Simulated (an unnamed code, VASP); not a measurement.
# What PBE and PBE0 cost for ZnBrF

The system is a slab of composition ZnBrF. A run at the PBE0 level (3 atoms, 6×6×1 k mesh) needed 70 s in the unnamed code, on 4 threads of an Intel Xeon Platinum 8375C (Ice Lake).

Cell: 3 atoms, edges of 3.369, 3.369 and 28.951 Å, angles of 90°, 90° and 120°. Single points with forces, stress and bands on a path, run with the unnamed code. Settings: no spin polarisation. Each one ran with 4 threads of an Intel Xeon Platinum 8375C (Ice Lake).

| Method | Basis | k mesh | Gap (eV) | Largest force (eV/Å) | Wall time |
| --- | --- | --- | --- | --- | --- |
| PBE | PAW, 420 eV | 12×12×1 | 1.24 | 0.251 | 4.3 s |
| r²SCAN | PAW, 500 eV | 12×12×1 | 1.68 | 0.001 | 7.8 s |
| PBE0 | PAW, 420 eV | 6×6×1 | 3.13 | 0.036 | 70 s |
| r²SCAN0 | PAW, 500 eV | 6×6×1 | 3.40 | 0.172 | 1.9 min |
| r²SCANh | PAW, 500 eV | 6×6×1 | 2.36 | 0.072 | 90 s |

No ratio to PBE is drawn for the higher levels, since the runs differ in settings.

The cell is the same as above. Single points with forces and stress, computed with VASP 6.6.1. Settings: plane waves to 520 eV with PAW (Br, F, Zn); no spin polarisation.

| Method | k mesh | Gap (eV) | Largest force (eV/Å) |
| --- | --- | --- | --- |
| LDA | 12×12×1 | 1.03 | 0.328 |
| r²SCAN | 12×12×1 | 1.66 | 0.042 |
| HSE06 | 6×6×1 | 2.40 | 0.042 |

The gap is 0.63 eV wider with r²SCAN than with LDA.

The starting cell is the same as above. Relaxation of the atoms and part of the cell, run with the unnamed code. Settings: plane waves to 420 eV with PAW; a 6×6×1 k mesh; no spin polarisation. HSE06 took 4.1 min on 4 threads of an Intel Xeon Platinum 8375C (Ice Lake). Result: gap 2.43 eV.

Another structure of this composition, at the start: 3 atoms, edges of 3.413, 3.413 and 28.951 Å, angles of 90°, 90° and 120°. Relaxations of the atoms and part of the cell, computed with the unnamed code. Settings: a 12×12×1 k mesh; no spin polarisation. Each run used 4 threads of an Intel Xeon Platinum 8375C (Ice Lake).

| Method | Basis | Gap (eV) | Wall time | Notes |
| --- | --- | --- | --- | --- |
| LDA | PAW, 420 eV | 0.94 | 16 s | also fields on a grid |
| r²SCAN | PAW, 500 eV | 1.68 | 29 s |  |

No cost ratio is given, since the runs differ in settings.

The PBE0 run was launched with `dft run input.yaml --threads 4 --pin off --max-ram 5529MiB --backend cpu --events-out ev --progress --plain --runs-dir out`.

Each time is the wall time of a single run on a host shared with other jobs, which makes it rough. The unnamed code was a development build of December 2026, and later builds may differ in speed. Gaps lie between the cell's highest filled and lowest empty level on the k mesh. Results belong to these settings; their convergence is not shown here.
